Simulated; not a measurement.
# C5H8B2: results and run times by method

C5H8B2 (SMILES B1C=CBCC=C1) has 15 atoms, and is taken here as neutral and with spin multiplicity 1. A run at the CCSD(T)/def2-SVP level (138 basis functions) took 14 s, on 4 threads of an Arm Neoverse V2. Every run below took under a minute.

Neighbour distances: C–C 1.36 to 1.49 Å, B–C 1.54 to 1.57 Å, C–H 1.10 to 1.11 Å, B–H 1.21 Å. Single points, run with an electronic-structure code. Each one ran with 4 threads of an Arm Neoverse V2.
- MP2 (def2-TZVPP, 329 functions; 7 frozen orbitals): 5.7 s; energy −244.39628 hartree, correlation energy −0.98471 hartree
- CCSD(T) (def2-SVP, 138 functions; 7 frozen orbitals): 14 s; energy −244.06514 hartree, correlation energy −0.91514 hartree

No ratio is drawn from the two times, since the runs differ in settings.

Another geometry was used too. Neighbour distances: C–C 1.34 to 1.49 Å, B–C 1.54 to 1.58 Å, C–H 1.09 to 1.10 Å, B–H 1.18 Å. Single point, computed with an electronic-structure code. Settings: def2-SVP (138 functions); no search from other starts. r²SCAN-D4 took 1.3 s on 4 threads of an Arm Neoverse V2. Result: energy −244.65352 hartree.

The CCSD(T)/def2-SVP run was launched with `dft run input.yaml --threads 4 --pin off --max-ram 7830MiB --events-out events.jsonl --progress --plain --runs-dir runs`.

Each time is the wall time of a single run on a shared host, where other jobs can slow it. The times of the program are those of a development build of December 2026. Unless noted, its times include a search for a lower state from other starts. Results belong to these settings; their convergence is not shown here.
